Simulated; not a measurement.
# GaSiH5 at 2 levels of theory: results, times and hardware

GaSiH5 has 7 atoms, and is taken here as neutral and with spin multiplicity 1. A geometry optimisation at the PBE0-D4/def2-TZVP level (115 basis functions) finished in 33 s, on 2 threads of an Arm Neoverse V2. Every run below took under a minute.

Neighbour distances at the start: Ga–Si 2.78 Å, Ga–H 1.69 to 1.91 Å, Si–H 1.48 to 1.53 Å. Geometry optimisation, run with an electronic-structure code. Settings: def2-TZVP (115 functions). PBE0-D4 took 33 s on 2 threads of an Arm Neoverse V2. Result: energy −2216.92126 hartree, dipole 0.84 D.

Neighbour distances at the start: Ga–Si 2.41 Å, Ga–H 1.30 to 1.57 Å, Si–H 1.42 to 1.49 Å. Geometry optimisation, computed with an electronic-structure code. Settings: def2-SVP (75 functions). PBE-D4 took 17 s on 2 threads of an Arm Neoverse V1. Result: energy −2216.49758 hartree, dipole 0.78 D.

The PBE0-D4/def2-TZVP run was launched with `dft run in.yaml --threads 2 --pin off --events-out ev --progress --plain --max-ram 4352MiB`.

Times are wall-clock times, each measured once on a shared host, where other jobs can slow it. The program was a development build of December 2026, and later builds may differ in speed. Unless noted, its times include a search for a lower state from other starts. The results hold for the settings shown, and need not be converged.
